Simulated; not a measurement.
# What PBE0 and B2PLYP cost for LiHO

LiHO has 3 atoms, and is taken here with a charge of −1 and with spin multiplicity 2. A run at the B2PLYP/6-31++G** level (42 basis functions) needed 0.91 s, on 2 threads of an AMD EPYC 7R13 (Zen 3).

Neighbour distances: Li–O 1.58 Å, O–H 0.95 Å. Single point, run with an electronic-structure code. Settings: def2-TZVPD (66 functions); unrestricted; no search from other starts. PBE0 took 2.7 s on 1 thread of an AMD EPYC (Zen 3). Result: energy −83.31565 hartree.

A busy host probably lengthened the run of PBE0.

Another geometry was used too. Neighbour distances: Li–O 1.48 Å, O–H 0.73 Å. The geometry need not be a minimum. Single point, run with an electronic-structure code. Settings: 6-31++G** (42 functions); unrestricted; no search from other starts. B2PLYP (1 frozen orbital) took 0.91 s on 2 threads of an AMD EPYC 7R13 (Zen 3). Result: energy −83.20917 hartree.

The B2PLYP/6-31++G** run was launched with `dft run in.yaml --threads 2 --pin off --events-out ev --progress --plain --max-ram 32768MiB --backend cpu`.

Each time is the wall time of a single run on a host shared with other jobs, which makes it rough. The program was a development build of December 2026, and later builds may differ in speed. Results belong to these settings; their convergence is not shown here.
